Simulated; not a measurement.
# Timings for AlBNH5: PBE, CCSD(T) and more

AlBNH5 has 8 atoms, and is taken here as neutral and with spin multiplicity 1. A run at the CCSD(T)/def2-TZVPP level (174 basis functions) took 31 s, on 2 threads of an AMD EPYC 7R43 (Zen 3). Every run below took under a minute.

Neighbour distances include: Al–N 2.08 Å, Al–B 2.15 Å, B–N 1.53 Å, Al–H 1.61 Å. Single points, run with an electronic-structure code. Settings: def2-TZVPP (174 functions). Each one ran with 2 threads of an AMD EPYC 7R43 (Zen 3).
- PBE-D4: 3.1 s; energy −324.81241 hartree
- r²SCAN-D4: 6.0 s; energy −324.98103 hartree
- B3LYP-D4: 4.1 s; energy −325.10117 hartree
- PBE0-D4: 4.2 s; energy −324.84471 hartree, HOMO–LUMO gap 4.22 eV
- ωB97M-V: 11 s; energy −324.99525 hartree
- CCSD(T) (7 frozen orbitals): 31 s; energy −324.44083 hartree, correlation energy −0.46966 hartree

On like hardware and at like settings, r²SCAN-D4 took about 1.9 times as long as PBE-D4, ωB97M-V about 3.5 times and CCSD(T) about 10 times.

The CCSD(T) run was launched with `dft run in.yaml --threads 2 --pin off --events-out ev --progress --plain --max-ram 4352MiB`.

Times are wall-clock times, each measured once on a shared host, where other jobs can slow it. The times of the program are those of a development build of December 2026. Unless noted, its times include a search for a lower state from other starts. Results belong to these settings; their convergence is not shown here.
